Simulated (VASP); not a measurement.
# How long does r²SCAN take for RbTaSb?

The system is a crystal of composition RbTaSb. A run at the r²SCAN level (6 atoms, 7×7×4 k mesh) finished in 7.4 min in VASP, with 1 MPI rank on an Intel Xeon. Every run below took under ten minutes.

Cell: 6 atoms, space group P4/nmm, edges of 4.750, 4.750 and 8.495 Å, angles of 90°, 31.95 Å³ per atom. Single points with forces, stress and fields on a grid, run with VASP 6.6.1. Settings: no spin polarisation.

| Method | Basis | k mesh | Gap (eV) | Pressure (GPa) | Largest force (eV/Å) | Wall time | Hardware |
| --- | --- | --- | --- | --- | --- | --- | --- |
| RPBE | PAW (Rb_sv, Sb, Ta_pv), 500 eV | 4×4×2 | none | 0.9 | 0.786 | 82 s | 1 MPI rank, AMD EPYC 7R13 (Zen 3) |
| r²SCAN | PAW (Rb_sv, Sb, Ta_pv), 550 eV | 7×7×4 | none | −1.4 | 0.628 | 7.4 min | 1 MPI rank, Intel Xeon |

No ratio is drawn from the two times, since the runs differ in hardware and settings. The forces show that the atoms are well away from equilibrium. The time of r²SCAN includes a first step with PBE, which took 2.4 min. A busy host probably lengthened the run of RPBE.

Each step of the r²SCAN run was launched with `mpirun -np 1 vasp_std > vasp.out`.

Each time is the wall time of a single run on a host shared with other jobs, which makes it rough. The results hold for the settings shown, and need not be converged.
